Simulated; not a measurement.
# What PBE and PBE0 cost for Mg6Se6

Mg6Se6 has 12 atoms, and is taken here as neutral and with spin multiplicity 1. A run at the PBE0-D4/def2-SVP level (300 basis functions) finished in 43 s, on 4 threads of an Arm Neoverse V2, building on an earlier run.

Neighbour distances: Mg–Se 2.52 to 2.80 Å, Mg–Mg 2.95 to 3.28 Å. Single points, run with an electronic-structure code. Settings: no search from other starts. Hardware for each run: 4 threads of an Arm Neoverse V2.

| Method | Basis | Energy (hartree) | HOMO–LUMO gap (eV) | Wall time | Notes |
| --- | --- | --- | --- | --- | --- |
| PBE-D4 | def2-SVP (300 functions) | −15605.51195 | 2.49 | 16 s | started from an earlier run |
| r²SCAN-D4 | def2-SVP (300 functions) | −15608.24566 | 3.12 | 40 s | started from an earlier run |
| HF | 6-31G (240 functions) | −15595.19140 | 8.52 | 14 s |  |
| B3LYP-D4 | 6-31G (240 functions) | −15608.58242 | 3.58 | 21 s |  |
| PBE0-D4 | def2-SVP (300 functions) | −15606.10143 | 4.13 | 43 s | started from an earlier run; also forces |

At the same numerical settings on the same kind of machine, B3LYP-D4/6-31G took about 1.5 times as long as HF/6-31G. No ratio to HF/6-31G is drawn for PBE0-D4/def2-SVP, since the runs differ in settings.

The PBE0-D4/def2-SVP run was launched with `dft run in.yaml --threads 4 --pin off --events-out ev --progress --plain --max-ram 6963MiB`.

Times are wall-clock times, each measured once on a host shared with other jobs, which makes it rough. The times of the program are those of a development build of December 2026. The results hold for the settings shown, and need not be converged.
